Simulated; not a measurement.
# CH3AlFNO at 2 levels of theory: results, times and hardware

CH3AlFNO (SMILES N[CH]1[O][Al]1[F]) has 8 atoms, and is taken here as neutral and with spin multiplicity 1. A geometry optimisation at the r²SCAN/def2-SVP level (89 basis functions) finished in 52 s, on 2 threads of an AMD EPYC 9R45 (Zen 5).

Neighbour distances at the start include: Al–F 1.77 Å, Al–O 1.85 Å, Al–C 1.94 Å, C–O 1.41 Å. Geometry optimisations, computed with an electronic-structure code. Settings: def2-SVP (89 functions).

| Method | Energy (hartree) | Dipole (D) | Wall time | Hardware | Notes |
| --- | --- | --- | --- | --- | --- |
| PBE-D4 | −511.54144 | 8.13 | 47 s | 2 threads, Arm Neoverse V2 |  |
| r²SCAN | −511.79232 | 8.64 | 52 s | 2 threads, AMD EPYC 9R45 (Zen 5) | unrestricted |

No ratio is drawn from the two times, since the runs differ in hardware and settings.

The r²SCAN run was launched with `dft run input.yaml --threads 2 --pin off --max-ram 3072MiB --backend cpu --events-out ev --progress --plain --runs-dir out`.

Each time is the wall time of a single run on a shared host, where other jobs can slow it. The program was a development build of December 2026, and later builds may differ in speed. Unless noted, its times include a search for a lower state from other starts. The results hold for the settings shown, and need not be converged.
